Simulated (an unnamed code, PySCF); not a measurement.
# C4H9BF2O: results and run times by method

C4H9BF2O (SMILES CC(C)OCB(F)F) has 17 atoms, and is taken here as neutral and with spin multiplicity 1. An NMR calculation at the PBE0/pcSseg-1 level (181 basis functions) finished in 30 s in PySCF, on 1 thread of an Arm Neoverse V2.

Neighbour distances include: C–O 1.40 to 1.41 Å, B–F 1.32 Å, C–C 1.51 to 1.52 Å, B–C 1.57 Å. NMR calculations, run with PySCF 2.14.0 (with in-house routines). Settings: pcSseg-1 (181 functions); density fitting. Each one ran with 1 thread of an Arm Neoverse V2.
- KT3: 32 s; mean C shielding 140.0 ppm, mean H shielding 29.50 ppm, HOMO–LUMO gap 5.23 eV
- PBE0 (also field gradients and fields on a grid): 30 s; mean C shielding 141.8 ppm, mean H shielding 29.45 ppm, HOMO–LUMO gap 7.64 eV

No ratio is drawn from the two times, since the runs differ in settings.

Another geometry was used too. Neighbour distances include: C–O 1.41 to 1.42 Å, B–F 1.31 to 1.32 Å, C–C 1.52 to 1.53 Å, B–C 1.59 Å. Single point, run with the unnamed code. Settings: def2-SVP (157 functions); no search from other starts. r²SCAN-D4 result: energy −457.13773 hartree.

The r²SCAN-D4/def2-SVP run was launched with `dft run input.yaml --threads 4 --pin off --max-ram 7830MiB --events-out events.jsonl --progress --plain --runs-dir runs`.

Each time is the wall time of a single run on a shared host, where other jobs can slow it. The results hold for the settings shown, and need not be converged.
